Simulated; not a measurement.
# The cost of calculations on Ag15CuIn16Se32

The system is a periodic cell of composition Ag15CuIn16Se32. A run at the HSE06 level (64 atoms, 1×1×1 k mesh) took 47 s, on one NVIDIA GB200 GPU and 8 threads of an Arm Neoverse V2. Every run below took under a minute.

Cell: 64 atoms, edges of 12.073, 12.076 and 11.881 Å, angles of 90°, 27.07 Å³ per atom. Single point with forces, populations and analysis of states, computed with an electronic-structure code. Settings: plane waves to 420 eV with PAW; a 1×1×1 k mesh; no spin polarisation. HSE06 took 47 s on one NVIDIA GB200 GPU and 8 threads of an Arm Neoverse V2. Result: gap 0.88 eV, largest force 0.643 eV/Å.

The forces show that the atoms are well away from equilibrium.

Starting cell: 64 atoms, space group P1, edges of 12.090, 12.090 and 11.859 Å, angles of 90°, 27.09 Å³ per atom. Relaxation of the atoms and part of the cell, computed with an electronic-structure code. Further output: populations. Settings: plane waves to 420 eV with PAW; a 1×1×1 shifted k mesh; no spin polarisation; symmetry off. PBEsol took 9.6 s on one NVIDIA GB200 GPU and 8 threads of an Arm Neoverse V2. Result: relaxed volume 27.07 Å³/atom, gap 1.01 eV.

The HSE06 run was launched with `dft run in.yaml --threads 8 --pin off --max-ram 118750MiB --runs-dir r --events-out ev --progress --plain --backend cuda --devices 0, --max-vram 170GiB`.

Each time is the wall time of a single run on a shared host, where other jobs can slow it. Other jobs may have used the GPU too. The times of the program are those of a development build of December 2026. Gaps are read on the k mesh, which can miss the band edges. Results belong to these settings; their convergence is not shown here.
